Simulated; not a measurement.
# How long does ωB97X-V take for CH5GeNO2?

CH5GeNO2 has 10 atoms, and is taken here with a charge of −1 and with spin multiplicity 2. A run at the ωB97X-V/def2-TZVP level (202 basis functions) needed 10 s, on 4 threads of an Intel Xeon at 2.8 GHz. Every run below took under a minute.

Neighbour distances include: Ge–O 1.78 Å, Ge–N 1.82 Å, Ge–C 2.01 Å, C–O 1.20 Å. Single points with forces, computed with an electronic-structure code. Settings: unrestricted. Each run used 4 threads of an Intel Xeon at 2.8 GHz.

| Method | Basis | Energy (hartree) | Wall time | Notes |
| --- | --- | --- | --- | --- |
| SVWN5 | cc-pVTZ-DK (233 functions) | −2340.20900 | 3.3 s |  |
| ωB97X-V | def2-TZVP (202 functions) | −2323.13334 | 10 s | no search from other starts |

No cost ratio is given, since the runs differ in settings.

The ωB97X-V/def2-TZVP run was launched with `dft run in.yaml --threads 4 --pin off --events-out ev --progress --plain --max-ram 10444MiB`.

Times are wall-clock times, each measured once on a shared host, where other jobs can slow it. The times of the program are those of a development build of December 2026. Unless noted, its times include a search for a lower state from other starts. Results belong to these settings; their convergence is not shown here.
